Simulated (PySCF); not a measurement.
# Timings for C7H14N2Si: KT3 and PBE0

C7H14N2Si (SMILES CC(C)(C)c1cncn1[SiH3]) has 24 atoms, and is taken here as neutral and with spin multiplicity 1. An NMR calculation at the PBE0/pcSseg-1 level (247 basis functions) finished in 1.9 min in PySCF, on 1 thread of an Arm Neoverse N1. Every run below took under five minutes.

Neighbour distances include: Si–N 1.78 Å, C–N 1.30 to 1.40 Å, C–C 1.38 to 1.54 Å, Si–H 1.49 Å. NMR calculations, run with PySCF 2.14.0 (with in-house routines). Settings: pcSseg-1 (247 functions); density fitting. Each one ran with 1 thread of an Arm Neoverse N1.

| Method | Mean C shielding (ppm) | Mean H shielding (ppm) | HOMO–LUMO gap (eV) | Wall time | Notes |
| --- | --- | --- | --- | --- | --- |
| KT3 | 107.7 | 28.33 | 4.76 | 2.4 min |  |
| PBE0 | 104.7 | 28.25 | 6.67 | 1.9 min | also field gradients |

No cost ratio is given, since the runs differ in settings.

Each time is the wall time of a single run on a host shared with other jobs, which makes it rough. Results belong to these settings; their convergence is not shown here.
